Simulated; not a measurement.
# Timings for Sr30Sc2F64: PBEsol and HSE06

The system is a supercell of composition Sr30Sc2F64. A run at the HSE06 level (96 atoms, 1×1×1 shifted k mesh) needed 2.7 min, on one NVIDIA GB300 GPU and 8 threads of an Arm Neoverse V2.

Cell: 96 atoms, edges of 11.518 Å, angles of 90°, 15.92 Å³ per atom. Single point with forces, populations and analysis of states, computed with an electronic-structure code. Settings: plane waves to 420 eV with PAW; a 1×1×1 shifted k mesh; no spin polarisation; symmetry off. HSE06 took 2.7 min on one NVIDIA GB300 GPU and 8 threads of an Arm Neoverse V2. Result: gap 0.26 eV, largest force 0.263 eV/Å.

Starting cell: 96 atoms, edges of 11.518 Å, angles of 90°, 15.92 Å³ per atom. Its atoms' positions may differ from those above. Relaxation of the atoms, computed with an electronic-structure code. Further output: populations. Settings: plane waves to 420 eV with PAW; a 1×1×1 shifted k mesh; no spin polarisation; symmetry off. PBEsol took 15 s on one NVIDIA GB300 GPU and 8 threads of an Arm Neoverse V2. Result: gap 0.02 eV.

The HSE06 run was launched with `dft run in.yaml --threads 8 --pin off --max-ram 118750MiB --runs-dir r --events-out ev --progress --plain --backend cuda --devices 0,`.

Times are wall-clock times, each measured once on a shared host, where other jobs can slow it. Other jobs may have used the GPU too. The times of the program are those of a development build of December 2026. Gaps lie between the cell's highest filled and lowest empty level on the k mesh. Results belong to these settings; their convergence is not shown here.
